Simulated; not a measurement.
Timings for C2H5FMg: HF and r²SCAN

C2H5FMg has 9 atoms, and is taken here as neutral and with spin multiplicity 1. A run at the r²SCAN-D4/def2-SVP level (85 basis functions) took 1.3 s, on 2 threads of an Arm Neoverse V2. Every run below took under ten seconds.

Neighbour distances include: Mg–F 1.71 Å, Mg–C 2.54 to 2.55 Å, C–C 1.32 Å, Mg–H 1.54 Å. Single points, run with an electronic-structure code. Each one ran with 2 threads of an Arm Neoverse V2.

Method     Basis                    Energy (hartree)  Wall time  Notes
r²SCAN-D4  def2-SVP (85 functions)  −378.81938        1.3 s      no search from other starts
HF         STO-3G (29 functions)    −372.80399        0.10 s

No cost ratio is given, since the runs differ in settings.

The r²SCAN-D4/def2-SVP run was launched with:
    dft run input.yaml --threads 2 --pin off --max-ram 4350MiB --events-out events.jsonl --progress --plain --runs-dir runs

Times are wall-clock times, each measured once on a shared host, where other jobs can slow it. The program was a development build of December 2026, and later builds may differ in speed. Unless noted, its times include a search for a lower state from other starts. Results belong to these settings; their convergence is not shown here.
